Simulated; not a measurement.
# BaAuSb: results and run times by method

The system is a crystal of composition BaAuSb. A relaxation of cell and atoms at the r²SCAN level (6 atoms, 9×9×4 k mesh) finished in 3.6 min, on 1 thread of an Arm Neoverse V2. Every run below took under five minutes.

Starting cell: 6 atoms, space group P6_3/mmc, edges of 4.746, 4.746 and 9.307 Å, angles of 90°, 90° and 120°, 30.26 Å³ per atom. Relaxations of cell and atoms, run with an electronic-structure code. Further output: fields on a grid. Settings: a 9×9×4 k mesh; no spin polarisation.
- PBE (plane waves to 420 eV with PAW): 2.0 min on 1 thread of an Arm Neoverse V1; relaxed volume 31.81 Å³/atom, no gap
- r²SCAN (plane waves to 500 eV with PAW): 3.6 min on 1 thread of an Arm Neoverse V2; relaxed volume 31.28 Å³/atom, no gap

No cost ratio is given, since the runs differ in hardware and settings.

The r²SCAN run was launched with `dft run input.yaml --threads 1 --pin off --max-ram 2560MiB --backend cpu --events-out ev --progress --plain --runs-dir out`.

Times are wall-clock times, each measured once on a host shared with other jobs, which makes it rough. The program was a development build of December 2026, and later builds may differ in speed. Results belong to these settings; their convergence is not shown here.
